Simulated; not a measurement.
# How long does HSE06 take for HgSe?

The system is a crystal of composition HgSe. A run at the HSE06 level (2 atoms, 6×6×6 k mesh) finished in 94 s, on 2 threads of an Intel Xeon at 2.5 GHz (Skylake/Cascade Lake).

Cell: 2 atoms, space group Pm-3m, edges of 3.574 Å, angles of 90°, 22.82 Å³ per atom. Single points with forces and stress, run with an electronic-structure code. Settings: no spin polarisation.

| Method | Basis | k mesh | Gap (eV) | Pressure (GPa) | Wall time | Hardware | Notes |
| --- | --- | --- | --- | --- | --- | --- | --- |
| PBE | PAW, 420 eV | 8×8×8 | none | 1.1 | 5.0 s | 2 threads, Intel Xeon at 2.5 GHz (Skylake/Cascade Lake) | also bands on a path |
| r²SCAN | PAW, 500 eV | 6×6×6 | none | 0.0 | 2.1 s | 4 threads, Arm Neoverse N1 |  |
| HSE06 | PAW, 420 eV | 6×6×6 | none | −1.3 | 94 s | 2 threads, Intel Xeon at 2.5 GHz (Skylake/Cascade Lake) | also fields on a grid |

No ratio to PBE is drawn for r²SCAN or HSE06, since the runs differ in hardware or settings.

Starting cell: 2 atoms, space group Pm-3m, edges of 3.598 Å, angles of 90°, 23.28 Å³ per atom. Relaxation of cell and atoms, computed with an electronic-structure code. Further output: fields on a grid. Settings: plane waves to 500 eV with PAW; a 6×6×6 k mesh; no spin polarisation. r²SCAN took 20 s on 2 threads of an Intel Xeon at 2.5 GHz (Skylake/Cascade Lake). Result: relaxed volume 22.82 Å³/atom, no gap.

The HSE06 run was launched with `dft run input.yaml --threads 2 --pin off --max-ram 2211MiB --backend cpu --events-out ev --progress --plain --runs-dir out`.

Times are wall-clock times, each measured once on a shared host, where other jobs can slow it. The program was a development build of December 2026, and later builds may differ in speed. Results belong to these settings; their convergence is not shown here.
